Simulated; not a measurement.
NaLa15O24: results and run times by method

The system is a supercell of composition NaLa15O24. A run at the HSE06 level (40 atoms, 1×1×1 shifted k mesh) finished in 11 min, on 8 threads of an Intel Xeon Platinum 8488C (Sapphire Rapids), building on an earlier run.

Cell: 40 atoms, edges of 7.881, 7.881 and 12.376 Å, angles of 90°, 90° and 120°, 16.64 Å³ per atom. Single points with forces, computed with an electronic-structure code. Settings: a 1×1×1 shifted k mesh; spin-polarised; total moment held. Each run used 8 threads of an Intel Xeon Platinum 8488C (Sapphire Rapids).

Method  Basis                         Gap (eV)  Largest force (eV/Å)  Net moment (μB)  Wall time  Notes
LDA     PAW (an earlier set), 420 eV  0.05      0.226                 2.00             13 s
PBE     PAW (an earlier set), 550 eV  0.05      0.032                 2.00             18 s
r²SCAN  PAW (an earlier set), 500 eV  0.09      0.144                 2.00             26 s
HSE06   PAW (an earlier set), 420 eV  0.41      1.142                 2.00             11 min     started from an earlier run; also populations, field gradients and analysis of states

No ratio to PBE is drawn for r²SCAN or HSE06, since the runs differ in settings. From LDA to HSE06 the gap goes from 0.05 to 0.41 eV. At one k point in this cell, the results of HSE06 may be off.

The HSE06 run was launched with:
    dft run input.yaml --threads 8 --pin off --max-ram 19783MiB --backend cpu --events-out ev --progress --plain --runs-dir out

Each time is the wall time of a single run on a shared host, where other jobs can slow it. The times of the program are those of a development build of December 2026. With spin, its times can include a search for a lower state. Gaps lie between the cell's highest filled and lowest empty level on the k mesh. The 1×1×1 mesh is coarse, and a denser one would cost more. Results belong to these settings; their convergence is not shown here.
